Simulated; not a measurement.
# B2SiH5F: results and run times by method

B2SiH5F has 9 atoms, and is taken here as neutral and with spin multiplicity 1. A run at the CCSD(T)/def2-TZVPP level (205 basis functions) finished in 63 s, on 2 threads of an Arm Neoverse V1.

Neighbour distances include: B–Si 2.01 Å, B–B 1.48 Å, Si–H 1.48 Å, F–H 0.94 Å. No bond of normal length joins HF and B2SiH4, which come within 2.19 Å. Single points, run with an electronic-structure code. Settings: def2-TZVPP (205 functions). Each one ran with 2 threads of an Arm Neoverse V1.
- PBE-D4: 2.1 s; energy −441.68918 hartree
- r²SCAN-D4: 4.0 s; energy −441.91216 hartree
- B3LYP-D4: 2.7 s; energy −442.05882 hartree
- PBE0-D4: 2.8 s; energy −441.72630 hartree, HOMO–LUMO gap 5.19 eV
- ωB97M-V: 8.5 s; energy −441.92744 hartree
- CCSD(T) (8 frozen orbitals): 63 s; energy −441.27525 hartree, correlation energy −0.67500 hartree

With matching settings and hardware, r²SCAN-D4 took about 1.9 times as long as PBE-D4, ωB97M-V about 4.0 times and CCSD(T) about 29 times.

The CCSD(T) run was launched with `dft run in.yaml --threads 2 --pin off --events-out ev --progress --plain --max-ram 4352MiB`.

Times are wall-clock times, each measured once on a shared host, where other jobs can slow it. The times of the program are those of a development build of December 2026. Unless noted, its times include a search for a lower state from other starts. The results hold for the settings shown, and need not be converged.
